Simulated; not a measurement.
The cost of calculations on GeSi2H4Se

GeSi2H4Se (SMILES [SiH2]1[SiH]2[GeH]=[Se]12) has 8 atoms, and is taken here as neutral and with spin multiplicity 1. A run at the r²SCAN-D4/def2-SVP level (120 basis functions) took 2.5 s, on 2 threads of an Arm Neoverse V2. Every run below took under ten seconds.

Neighbour distances include: Ge–Se 2.51 Å, Si–Se 2.35 to 2.66 Å, Ge–Si 2.49 Å, Si–Si 2.32 Å. Single points, computed with an electronic-structure code. Each one ran with 2 threads of an Arm Neoverse V2.

Method     Basis                     Energy (hartree)  Wall time  Notes
r²SCAN-D4  def2-SVP (120 functions)  −5059.15700       2.5 s      no search from other starts
HF         STO-3G (58 functions)     −4998.82156       0.36 s

No ratio is drawn from the two times, since the runs differ in settings.

The r²SCAN-D4/def2-SVP run was launched with:
    dft run input.yaml --threads 2 --pin off --max-ram 4350MiB --events-out events.jsonl --progress --plain --runs-dir runs

Each time is the wall time of a single run on a shared host, where other jobs can slow it. The program was a development build of December 2026, and later builds may differ in speed. Unless noted, its times include a search for a lower state from other starts. The results hold for the settings shown, and need not be converged.
